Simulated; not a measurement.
Timings for CH7BSiZn: HF and r²SCAN

CH7BSiZn has 11 atoms, and is taken here as neutral and with spin multiplicity 1. A run at the r²SCAN-D4/def2-SVP level (112 basis functions) took 6.9 s, on 2 threads of an AMD EPYC (Zen 3). Every run below took under a minute.

Neighbour distances include: Zn–Si 2.90 Å, Si–C 1.93 Å, B–C 1.54 Å, Si–H 1.47 Å. Single points, computed with an electronic-structure code. Each one ran with 2 threads of an AMD EPYC (Zen 3).

Method     Basis                     Energy (hartree)  Wall time  Notes
r²SCAN-D4  def2-SVP (112 functions)  −2135.51830       6.9 s      no search from other starts
HF         STO-3G (44 functions)     −2108.61093       23 s

No cost ratio is given, since the runs differ in settings.

The r²SCAN-D4/def2-SVP run was launched with:
    dft run input.yaml --threads 2 --pin off --max-ram 4350MiB --events-out events.jsonl --progress --plain --runs-dir runs

Each time is the wall time of a single run on a shared host, where other jobs can slow it. The program was a development build of December 2026, and later builds may differ in speed. Unless noted, its times include a search for a lower state from other starts. Results belong to these settings; their convergence is not shown here.
